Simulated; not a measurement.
# C22H13BN4OS at 2 levels of theory: results, times and hardware

C22H13BN4OS (SMILES N#C[B-](C#N)(C#N)C#N.c1ccc([S+]2c3ccccc3Oc3ccccc32)cc1) has 42 atoms, and is taken here as neutral and with spin multiplicity 3, which need not be its ground state. A run at the PBE0-D4/def2-TZVP level (983 basis functions) finished in 46 s, on one NVIDIA H100 GPU and 2 threads of an AMD EPYC 7R13 (Zen 3).

Neighbour distances include: C–S 1.78 to 1.81 Å, C–O 1.37 Å, C–N 1.17 Å, C–C 1.40 to 1.41 Å. No bond of normal length joins C4BN4 and C18H13OS, which come within 2.20 Å. Single points, computed with an electronic-structure code. Settings: def2-TZVP (983 functions); unrestricted; no search from other starts; density fitting. Hardware for each run: one NVIDIA H100 GPU and 2 threads of an AMD EPYC 7R13 (Zen 3).
- PBE-D4 (started from an earlier run): 38 s; energy −1562.17569 hartree
- PBE0-D4: 46 s; energy −1562.22922 hartree

No cost ratio is given, since the runs differ in settings. A busy host probably lengthened the runs of PBE-D4 and PBE0-D4.

The PBE0-D4 run was launched with `dft run in.yaml --threads 2 --pin off --events-out ev --progress --plain --max-ram 32768MiB --backend cuda --devices 0, --max-vram 18GiB`.

Each time is the wall time of a single run on a shared host, where other jobs can slow it. Other jobs may have used the GPU too. The program was a development build of December 2026, and later builds may differ in speed. Results belong to these settings; their convergence is not shown here.
